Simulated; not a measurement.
# The cost of calculations on Pb3SeBr4

Pb3SeBr4 has 8 atoms, and is taken here as neutral and with spin multiplicity 3, which need not be its ground state. A run at the PBE0-D4/def2-SVP level (238 basis functions) finished in 31 s, on 6 threads of an Intel Xeon at 2.7 GHz.

Neighbour distances: Pb–Br 2.83 to 3.13 Å, Pb–Se 2.81 to 2.85 Å. Single points, run with an electronic-structure code. Settings: def2-SVP (238 functions); unrestricted; no search from other starts; core potential. Each one ran with 6 threads of an Intel Xeon at 2.7 GHz.
- PBE-D4 (started from an earlier run): 9.5 s; energy −13273.77101 hartree
- r²SCAN-D4 (started from an earlier run): 21 s; energy −13275.79641 hartree
- PBE0-D4: 31 s; energy −13274.09007 hartree

No ratio to PBE-D4 is drawn for r²SCAN-D4 or PBE0-D4, because of different settings or a start from an earlier run.

The PBE0-D4 run was launched with `dft run in.yaml --threads 6 --pin off --events-out ev --progress --plain --max-ram 7833MiB`.

Times are wall-clock times, each measured once on a host shared with other jobs, which makes it rough. The times of the program are those of a development build of December 2026. The results hold for the settings shown, and need not be converged.
